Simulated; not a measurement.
# VP2H6Br2: results and run times by method

VP2H6Br2 has 11 atoms, and is taken here as neutral and with spin multiplicity 4, which need not be its ground state. A run at the RPA@PBE/def2-TZVP level (251 basis functions) finished in 7.0 s, on 4 threads of an Intel Xeon 6975P-C (Granite Rapids), building on an earlier run. Every run below took under a minute.

Neighbour distances: V–Br 2.40 to 2.46 Å, V–P 2.45 to 2.46 Å, P–H 1.42 Å. Single points, run with an electronic-structure code. Settings: unrestricted; no search from other starts. Hardware for each run: 4 threads of an Intel Xeon 6975P-C (Granite Rapids).

| Method | Basis | Energy (hartree) | Correlation energy (hartree) | Dipole (D) | Wall time | Notes |
| --- | --- | --- | --- | --- | --- | --- |
| PBE-D4 | def2-TZVP (251 functions) | −6777.45908 | – | – | 3.4 s | started from an earlier run |
| r²SCAN-D4 | def2-TZVP (251 functions) | −6778.67508 | – | – | 8.0 s | started from an earlier run |
| HF | 6-31G (119 functions) | −6771.90216 | – | – | 2.8 s |  |
| BHLYP-D4 | def2-TZVP (251 functions) | −6778.73980 | – | – | 16 s | started from an earlier run |
| PBE0-D4 | def2-TZVP (251 functions) | −6777.72042 | – | 6.12 | 11 s | started from an earlier run; also forces |
| ωB97X-V | def2-TZVP (251 functions) | −6778.06387 | – | – | 22 s | started from an earlier run |
| MP2 | def2-TZVP (251 functions) | −6774.07865 | −1.19162 | – | 11 s | 33 frozen orbitals; started from an earlier run |
| RPA@PBE | def2-TZVP (251 functions) | −6774.72929 | −2.00728 | – | 7.0 s | 33 frozen orbitals; started from an earlier run |

No ratio to PBE-D4/def2-TZVP is drawn for the higher levels, because of different settings or a start from an earlier run.

The RPA@PBE/def2-TZVP run was launched with `dft run in.yaml --threads 4 --pin off --events-out ev --progress --plain --max-ram 8704MiB`.

Each time is the wall time of a single run on a host shared with other jobs, which makes it rough. The program was a development build of December 2026, and later builds may differ in speed. Results belong to these settings; their convergence is not shown here.
